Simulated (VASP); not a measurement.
# The cost of calculations on Rb3K

The system is a crystal of composition Rb3K. A run at the r²SCAN level (4 atoms, 6×6×6 k mesh) finished in 8.1 min in VASP, with 1 MPI rank on an Intel Xeon.

Cell: 4 atoms, space group Pm-3m, edges of 7.141 Å, angles of 90°, 91.06 Å³ per atom. Single points, computed with VASP 6.6.1. Settings: no spin polarisation.

| Method | Basis | k mesh | Gap (eV) | Pressure (GPa) | Wall time | Hardware | Notes |
| --- | --- | --- | --- | --- | --- | --- | --- |
| LDA | PAW (K_sv, Rb_sv), 500 eV | 4×4×4 | none | −0.5 | 55 s | 1 MPI rank, AMD EPYC (Zen 5) | also fields on a grid |
| PBEsol | PAW (K_sv, Rb_sv), 500 eV | 4×4×4 | none | −0.3 | 76 s | 1 MPI rank, Intel Xeon Platinum 8481C (Sapphire Rapids) | also fields on a grid |
| r²SCAN | PAW (K_sv, Rb_sv), 550 eV | 6×6×6 | none | 0.0 | 8.1 min | 1 MPI rank, Intel Xeon |  |

No ratio to LDA is drawn for r²SCAN, since the runs differ in hardware and settings. The time of r²SCAN includes a first step with PBE, which took 2.0 min.

Each step of the r²SCAN run was launched with `mpirun -np 1 vasp_std > vasp.out`.

Each time is the wall time of a single run on a host shared with other jobs, which makes it rough. Results belong to these settings; their convergence is not shown here.
